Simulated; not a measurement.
Timings for Nb2O: PBE, PBE0 and more

Nb2O has 3 atoms, and is taken here with a charge of +1 and with spin multiplicity 2. A run at the PBE0-D4/def2-TZVP level (111 basis functions) finished in 4.9 s, on 4 threads of an Arm Neoverse V1. Every run below took under ten seconds.

Neighbour distances: Nb–Nb 2.11 Å, Nb–O 1.93 Å. Single points, run with an electronic-structure code. Settings: def2-TZVP (111 functions); unrestricted; core potential. Each one ran with 4 threads of an Arm Neoverse V1.

Method     Energy (hartree)  Wall time  Notes
PBE-D4     −188.90139        2.2 s      no search from other starts; started from an earlier run
r²SCAN-D4  −188.93129        4.0 s      no search from other starts; started from an earlier run
PBE0-D4    −188.79950        4.9 s

No ratio to PBE-D4 is drawn for r²SCAN-D4 or PBE0-D4, because of different settings or a start from an earlier run.

The PBE0-D4 run was launched with:
    dft run in.yaml --threads 4 --pin off --events-out ev --progress --plain --max-ram 3916MiB

Times are wall-clock times, each measured once on a host shared with other jobs, which makes it rough. The program was a development build of December 2026, and later builds may differ in speed. Unless noted, its times include a search for a lower state from other starts. The results hold for the settings shown, and need not be converged.
